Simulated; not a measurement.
# The cost of calculations on CH7GaO2Si

CH7GaO2Si (SMILES CO[SiH](O)[GaH2]) has 12 atoms, and is taken here as neutral and with spin multiplicity 3, which need not be its ground state. A run at the BHLYP/def2-TZVPD level (277 basis functions) needed 8.0 s, on one NVIDIA H100 GPU and 2 threads of an AMD EPYC 7R13 (Zen 3). Every run below took under a minute.

Neighbour distances include: Ga–Si 2.42 Å, Si–O 1.64 to 1.65 Å, C–O 1.41 Å, Ga–H 1.57 to 1.58 Å. Single points with forces, run with an electronic-structure code. Settings: unrestricted.

| Method | Basis | Energy (hartree) | Dipole (D) | Wall time | Hardware |
| --- | --- | --- | --- | --- | --- |
| BHLYP | def2-TZVPD (277 functions) | −2407.01163 | 3.54 | 8.0 s | 1 × NVIDIA H100 + 2 threads, AMD EPYC 7R13 (Zen 3) |
| ωB97X | def2-SVP (127 functions) | −2406.53438 | 3.99 | 13 s | 2 threads, AMD EPYC 7R13 (Zen 3) |

No cost ratio is given, since the runs differ in hardware and settings.

The BHLYP/def2-TZVPD run was launched with `dft run in.yaml --threads 2 --pin off --events-out ev --progress --plain --max-ram 32768MiB --backend cuda --devices 0, --max-vram 18GiB`.

Times are wall-clock times, each measured once on a shared host, where other jobs can slow it. Other jobs may have used the GPU too. The program was a development build of December 2026, and later builds may differ in speed. Unless noted, its times include a search for a lower state from other starts. Results belong to these settings; their convergence is not shown here.
